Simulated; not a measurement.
# What HF and r²SCAN cost for GaGeNH3F

GaGeNH3F (SMILES [F][GeH2][NH][Ga]) has 7 atoms, and is taken here as neutral and with spin multiplicity 1. A run at the r²SCAN-D4/def2-SVP level (107 basis functions) finished in 1.1 s, on 2 threads of an Intel Xeon 6975P-C (Granite Rapids). Every run below took under ten seconds.

Neighbour distances include: Ge–F 1.87 Å, Ge–N 1.76 Å, Ga–N 2.06 Å, Ge–H 1.52 Å. Single points, computed with an electronic-structure code. Hardware for each run: 2 threads of an Intel Xeon 6975P-C (Granite Rapids).
- r²SCAN-D4 (def2-SVP, 107 functions; no search from other starts): 1.1 s; energy −4157.59571 hartree, HOMO–LUMO gap 4.52 eV
- HF (STO-3G, 49 functions): 0.90 s; energy −4106.13209 hartree

No cost ratio is given, since the runs differ in settings.

The r²SCAN-D4/def2-SVP run was launched with `dft run input.yaml --threads 2 --pin off --max-ram 4350MiB --events-out events.jsonl --progress --plain --runs-dir runs`.

Each time is the wall time of a single run on a host shared with other jobs, which makes it rough. The program was a development build of December 2026, and later builds may differ in speed. Unless noted, its times include a search for a lower state from other starts. Results belong to these settings; their convergence is not shown here.
